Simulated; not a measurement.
# What PBE and CCSD(T) cost for CdF2

CdF2 has 3 atoms, and is taken here with a charge of −1 and with spin multiplicity 4, which need not be its ground state. A run at the CCSD(T)/def2-TZVPPD level (136 basis functions) took 49 s, on 4 threads of an Arm Neoverse V1, building on an earlier run. Every run below took under a minute.

Neighbour distances: Cd–F 2.35 Å. Single points, run with an electronic-structure code. Settings: unrestricted; no search from other starts. Each one ran with 4 threads of an Arm Neoverse V1.

| Method | Basis | Energy (hartree) | Correlation energy (hartree) | Wall time | Notes |
| --- | --- | --- | --- | --- | --- |
| PBE-D4 | def2-TZVPD (120 functions) | −367.25806 | – | 1.3 s | core potential; started from an earlier run |
| r²SCAN-D4 | def2-TZVPD (120 functions) | −367.41584 | – | 3.4 s | core potential; started from an earlier run |
| HF | STO-3G (37 functions) | −5607.22477 | – | 0.25 s |  |
| B3LYP-D4 | def2-TZVPD (120 functions) | −367.49373 | – | 1.8 s | core potential; started from an earlier run |
| BHLYP-D4 | def2-TZVPD (120 functions) | −367.25867 | – | 3.6 s | core potential; started from an earlier run |
| HSE06-D4 | def2-TZVPD (120 functions) | −367.22385 | – | 1.8 s | core potential; started from an earlier run |
| B2PLYP | def2-TZVPD (120 functions) | −367.17629 | – | 3.3 s | 2 frozen orbitals; core potential; started from an earlier run |
| MP2 | def2-TZVPD (120 functions) | −366.68675 | −0.96458 | 1.4 s | 2 frozen orbitals; core potential; started from an earlier run |
| RPA@PBE | def2-TZVPD (120 functions) | −367.09039 | −1.43831 | 2.2 s | 2 frozen orbitals; core potential; started from an earlier run |
| CCSD(T) | def2-TZVPPD (136 functions) | −366.91989 | −1.19730 | 49 s | 2 frozen orbitals; core potential; started from an earlier run |

No ratio to PBE-D4/def2-TZVPD is drawn for the higher levels, because of different settings or a start from an earlier run. The highest filled level lies above zero in at least one run, where the extra charge is then held only by the finite basis. The T1 diagnostic reaches 0.048, so coupled cluster is less dependable here than usual.

The CCSD(T)/def2-TZVPPD run was launched with `dft run in.yaml --threads 4 --pin off --events-out ev --progress --plain --max-ram 3916MiB`.

Times are wall-clock times, each measured once on a shared host, where other jobs can slow it. The program was a development build of December 2026, and later builds may differ in speed. The results hold for the settings shown, and need not be converged.
